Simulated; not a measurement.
# Timings for Hg4S3: PBE, RPA@PBE and more

Hg4S3 has 7 atoms, and is taken here as neutral and with spin multiplicity 1. A run at the RPA@PBE/def2-TZVP level (283 basis functions) took 19 s, on 4 threads of an Arm Neoverse V2, building on an earlier run. Every run below took under a minute.

Neighbour distances: Hg–Hg 3.08 to 3.19 Å, Hg–S 2.40 to 2.42 Å. Single points, run with an electronic-structure code. Settings: def2-TZVP (283 functions); no search from other starts; core potential; started from an earlier run. Each one ran with 4 threads of an Arm Neoverse V2.

| Method | Energy (hartree) | Correlation energy (hartree) | HOMO–LUMO gap (eV) | Dipole (D) | Wall time | Notes |
| --- | --- | --- | --- | --- | --- | --- |
| LDA | −1803.81316 | – | 2.12 | – | 3.1 s |  |
| PBE-D4 | −1808.39801 | – | 2.25 | 1.84 | 7.5 s | also forces |
| r²SCAN-D4 | −1808.93955 | – | 2.61 | – | 16 s |  |
| HF | −1802.84758 | – | 9.11 | – | 9.5 s |  |
| PBE0-D4 | −1808.32361 | – | 4.06 | – | 13 s |  |
| r²SCAN0-D4 | −1808.68609 | – | 4.29 | – | 21 s |  |
| MP2 | −1805.18577 | −2.33818 | – | – | 12 s | 15 frozen orbitals |
| RPA@PBE | −1805.82418 | −3.11241 | – | – | 19 s | 15 frozen orbitals |

No ratio to PBE-D4 is drawn for the higher levels, since the runs differ in settings.

The RPA@PBE run was launched with `dft run in.yaml --threads 4 --pin off --events-out ev --progress --plain --max-ram 4787MiB`.

Times are wall-clock times, each measured once on a host shared with other jobs, which makes it rough. The program was a development build of December 2026, and later builds may differ in speed. The results hold for the settings shown, and need not be converged.
